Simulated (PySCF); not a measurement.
# How long does PBE0 take for C3H12O2Si3?

C3H12O2Si3 (SMILES [SiH3]O[SiH2]O[SiH2]C1CC1) has 20 atoms, and is taken here as neutral and with spin multiplicity 1. An NMR calculation at the PBE0/pcSseg-1 level (217 basis functions) took 39 s in PySCF, on 1 thread of an Intel Xeon Platinum 8488C (Sapphire Rapids). Every run below took under a minute.

Neighbour distances include: Si–O 1.64 to 1.66 Å, Si–C 1.86 Å, C–C 1.49 to 1.51 Å, Si–H 1.49 Å. NMR calculations, run with PySCF 2.14.0 (with in-house routines). Settings: pcSseg-1 (217 functions); density fitting. Each one ran with 1 thread of an Intel Xeon Platinum 8488C (Sapphire Rapids).

| Method | Mean C shielding (ppm) | Mean H shielding (ppm) | HOMO–LUMO gap (eV) | Wall time | Notes |
| --- | --- | --- | --- | --- | --- |
| CAM-B3LYP | 180.9 | 28.32 | 11.03 | 53 s |  |
| PBE0 | 182.4 | 28.16 | 8.60 | 39 s | continuum solvent, cyclohexane |

No ratio is drawn from the two times, since the runs differ in settings.

Each time is the wall time of a single run on a host shared with other jobs, which makes it rough. The results hold for the settings shown, and need not be converged.
